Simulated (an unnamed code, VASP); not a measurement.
# How long does r²SCAN take for ZnAl?

The system is a periodic cell of composition ZnAl. A relaxation of cell and atoms at the r²SCAN level (2 atoms, 8×8×8 k mesh) needed 45 s in the unnamed code, on 1 thread of an Intel Xeon 6975P-C (Granite Rapids).

Starting cell: 2 atoms, edges of 2.844, 2.844 and 2.854 Å, angles of 90°, 11.55 Å³ per atom. Relaxation of cell and atoms, computed with the unnamed code. Settings: plane waves to 500 eV with PAW; an 8×8×8 k mesh; no spin polarisation. r²SCAN took 45 s on 1 thread of an Intel Xeon 6975P-C (Granite Rapids). Result: relaxed volume 15.34 Å³/atom, no gap.

Starting cell: 4 atoms, space group P4/mmm, edges of 3.757, 3.757 and 6.471 Å, angles of 90°, 22.83 Å³ per atom. Relaxation of cell and atoms, run with VASP 6.6.1. Settings: plane waves to 600 eV with PAW (Al, Zn); a 12×12×8 k mesh; no spin polarisation; PBE. Result: relaxed volume 23.08 Å³/atom, no gap.

The r²SCAN run was launched with `dft run input.yaml --threads 1 --pin off --max-ram 2560MiB --backend cpu --events-out ev --progress --plain --runs-dir out`.

Times are wall-clock times, each measured once on a shared host, where other jobs can slow it. The unnamed code was a development build of December 2026, and later builds may differ in speed. Results belong to these settings; their convergence is not shown here.
